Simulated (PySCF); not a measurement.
# Timings for CH8AsGaS: B97-D, PBE0 and more

CH8AsGaS (SMILES [H][As+]([H])([H])[GaH2-][S]C) has 12 atoms, and is taken here as neutral and with spin multiplicity 1. An NMR calculation at the PBE0/pcSseg-1 level (163 basis functions) needed 27 s in PySCF, on 1 thread of an Arm Neoverse V1. Every run below took under a minute.

Neighbour distances include: Ga–As 2.87 Å, Ga–S 2.22 Å, C–S 1.84 Å, As–H 1.49 to 1.50 Å. NMR calculations, run with PySCF 2.14.0 (with in-house routines). Settings: density fitting. Each run used 1 thread of an Arm Neoverse V1.

| Method | Basis | Mean C shielding (ppm) | Mean H shielding (ppm) | HOMO–LUMO gap (eV) | Wall time | Notes |
| --- | --- | --- | --- | --- | --- | --- |
| B97-D | STO-3G (58 functions) | 192.6 | 34.01 | 0.14 | 17 s |  |
| LC-ωPBE | 3-21G (82 functions) | 197.0 | 29.78 | 10.53 | 10 s | continuum solvent, benzene; also field gradients |
| PBE0 | pcSseg-1 (163 functions) | 164.8 | 28.35 | 5.44 | 27 s | also field gradients and fields on a grid |

No ratio to B97-D/STO-3G is drawn for LC-ωPBE/3-21G or PBE0/pcSseg-1, since the runs differ in settings.

Times are wall-clock times, each measured once on a host shared with other jobs, which makes it rough. Results belong to these settings; their convergence is not shown here.
